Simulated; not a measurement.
# The cost of calculations on BSnNH2Br

BSnNH2Br (SMILES [NH][BH][Sn][Br]) has 6 atoms, and is taken here as neutral and with spin multiplicity 2. A run at the r²SCAN-D4/def2-SVP level (96 basis functions) took 2.3 s, on 2 threads of an Intel Xeon 6975P-C (Granite Rapids).

Neighbour distances include: Sn–Br 2.52 Å, B–Sn 2.68 Å, B–N 1.28 Å, N–H 1.00 Å. Single points, computed with an electronic-structure code. Settings: unrestricted. Each run used 2 threads of an Intel Xeon 6975P-C (Granite Rapids).
- r²SCAN-D4 (def2-SVP, 96 functions; no search from other starts; core potential): 2.3 s; energy −2868.93415 hartree
- HF (STO-3G, 57 functions): 3.6 s; energy −8587.22615 hartree

No cost ratio is given, since the runs differ in settings. ⟨S²⟩ of the unrestricted determinant reaches 1.05, against 0.75 for a pure spin state.

The r²SCAN-D4/def2-SVP run was launched with `dft run input.yaml --threads 2 --pin off --max-ram 4350MiB --events-out events.jsonl --progress --plain --runs-dir runs`.

Times are wall-clock times, each measured once on a host shared with other jobs, which makes it rough. The program was a development build of December 2026, and later builds may differ in speed. Unless noted, its times include a search for a lower state from other starts. The results hold for the settings shown, and need not be converged.
